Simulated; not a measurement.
# How long does r²SCAN take for C8H6BF3Se?

C8H6BF3Se (SMILES FB(F)c1ccc2c(c1)[Se]CC2F) has 19 atoms, and is taken here as neutral and with spin multiplicity 1. A run at the r²SCAN-D4/def2-SVP level (230 basis functions) took 3.6 s, on 8 threads of an Intel Xeon Platinum 8259CL (Cascade Lake). Every run below took under ten seconds.

Neighbour distances include: C–Se 1.90 to 1.97 Å, C–F 1.38 Å, B–F 1.32 Å, C–C 1.38 to 1.53 Å. Single points, computed with an electronic-structure code. Each one ran with 8 threads of an Intel Xeon Platinum 8259CL (Cascade Lake).

| Method | Basis | Energy (hartree) | HOMO–LUMO gap (eV) | Wall time | Notes |
| --- | --- | --- | --- | --- | --- |
| r²SCAN-D4 | def2-SVP (230 functions) | −3033.45192 | 3.16 | 3.6 s | no search from other starts |
| HF | STO-3G (84 functions) | −2994.93464 | – | 0.87 s |  |

No ratio is drawn from the two times, since the runs differ in settings.

The r²SCAN-D4/def2-SVP run was launched with `dft run input.yaml --threads 8 --pin off --max-ram 13920MiB --events-out events.jsonl --progress --plain --runs-dir runs`.

Each time is the wall time of a single run on a host shared with other jobs, which makes it rough. The program was a development build of December 2026, and later builds may differ in speed. Unless noted, its times include a search for a lower state from other starts. Results belong to these settings; their convergence is not shown here.
